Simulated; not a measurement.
# Rb2PdF6: results and run times by method

The system is a crystal of composition Rb2PdF6. A run at the r²SCAN+U level (9 atoms, 4×4×4 k mesh) finished in 7.7 s, on 8 threads of an Arm Neoverse V1.

Cell: 9 atoms, space group Fm-3m, edges of 6.060 Å, angles of 60°, 17.48 Å³ per atom. Single points with forces, stress and populations, run with an electronic-structure code. Settings: a 4×4×4 k mesh; spin-polarised.
- LDA (plane waves to 420 eV with PAW; also fields on a grid): 4.5 s on 4 threads of an Arm Neoverse V1; gap 1.16 eV, pressure −12.6 GPa, largest force 2.554 eV/Å
- r²SCAN+U (plane waves to 500 eV with PAW; U = 1 eV on Pd): 7.7 s on 8 threads of an Arm Neoverse V1; gap 1.81 eV, pressure −9.6 GPa, largest force 2.392 eV/Å

No cost ratio is given, since the runs differ in hardware and settings. The forces show that the atoms are well away from equilibrium.

Starting cell: 9 atoms, space group Fm-3m, edges of 6.050 Å, angles of 60°, 17.40 Å³ per atom. Relaxation of cell and atoms, run with an electronic-structure code. Settings: plane waves to 500 eV with PAW; a 6×6×6 k mesh; no spin polarisation. r²SCAN+rVV10 took 22 s on 4 threads of an Arm Neoverse V2. Result: relaxed volume 16.54 Å³/atom, gap 2.78 eV.

The r²SCAN+U run was launched with `dft run input.yaml --threads 8 --pin off --max-ram 12288MiB --backend cpu --events-out ev --progress --plain --runs-dir out`.

Each time is the wall time of a single run on a shared host, where other jobs can slow it. The program was a development build of December 2026, and later builds may differ in speed. With spin, its times can include a search for a lower state. Gaps are read on the k mesh, which can miss the band edges. Some runs may not have reached the lowest state. The results hold for the settings shown, and need not be converged.
